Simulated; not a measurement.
# TaO: results and run times by method

TaO has 2 atoms, and is taken here with a charge of +1 and with spin multiplicity 3, which need not be its ground state. A run at the CCSDT(Q)/def2-TZVPP level (87 basis functions) needed 31 s, on one NVIDIA H100 GPU and 2 threads of an AMD EPYC 7R13 (Zen 3). Every run below took under a minute.

Neighbour distances: Ta–O 1.86 Å. Single points, computed with an electronic-structure code. Settings: core potential.

| Method | Basis | Energy (hartree) | Correlation energy (hartree) | Wall time | Hardware | Notes |
| --- | --- | --- | --- | --- | --- | --- |
| PBE | def2-TZVPP (87 functions) | −131.87436 | – | 9.5 s | 1 thread, AMD EPYC 7R13 (Zen 3) | unrestricted |
| r²SCAN | def2-TZVPP (87 functions) | −131.90759 | – | 28 s | 1 thread, AMD EPYC 7R13 (Zen 3) | unrestricted |
| HF | def2-TZVPP (87 functions) | −130.98442 | – | 10 s | 1 thread, AMD EPYC 7R13 (Zen 3) | unrestricted |
| B3LYP | def2-TZVPP (87 functions) | −131.92700 | – | 6.5 s | 1 thread, AMD EPYC 7R13 (Zen 3) | unrestricted |
| PBE0 | def2-TZVPP (87 functions) | −131.81223 | – | 8.5 s | 1 thread, AMD EPYC 7R13 (Zen 3) | unrestricted |
| ωB97M-V | def2-TZVPP (87 functions) | −131.79177 | – | 18 s | 1 thread, AMD EPYC 7R13 (Zen 3) | unrestricted |
| B2PLYP | def2-TZVPP (87 functions) | −131.69653 | – | 6.5 s | 1 thread, AMD EPYC 7R13 (Zen 3) | 5 frozen orbitals; unrestricted |
| MP2 | def2-SVP (46 functions) | −131.29594 | −0.45284 | 1.9 s | 1 thread, Arm Neoverse V2 | 1 frozen orbital; restricted open-shell |
| RPA@PBE | def2-TZVPP (87 functions) | −131.48566 | −0.56451 | 12 s | 1 thread, AMD EPYC 7R13 (Zen 3) | 5 frozen orbitals; unrestricted |
| CCSD(T) | def2-TZVPP (87 functions) | −131.33305 | −0.38063 | 47 s | 1 thread, AMD EPYC 7R13 (Zen 3) | 5 frozen orbitals; restricted open-shell |
| CCSDT(Q) | def2-TZVPP (87 functions) | −131.32940 | −0.37698 | 31 s | 1 × NVIDIA H100 + 2 threads, AMD EPYC 7R13 (Zen 3) | 5 frozen orbitals; restricted open-shell |

No ratio to PBE/def2-TZVPP is drawn for the higher levels, because of different hardware or settings or searches for a lower state. ⟨S²⟩ of the unrestricted determinant reaches 2.78, against 2.00 for a pure spin state. CCSDT(Q)/def2-TZVPP lies 3.65 millihartree above CCSD(T)/def2-TZVPP. The T1 diagnostic reaches 0.053, so coupled cluster is less dependable here than usual.

The CCSDT(Q)/def2-TZVPP run was launched with `dft run in.yaml --threads 2 --pin off --events-out ev --progress --plain --max-ram 24576MiB --backend cuda --devices 0, --max-vram 18GiB`.

Times are wall-clock times, each measured once on a shared host, where other jobs can slow it. Other jobs may have used the GPU too. The times of the program are those of a development build of December 2026. Unless noted, its times include a search for a lower state from other starts. The results hold for the settings shown, and need not be converged.
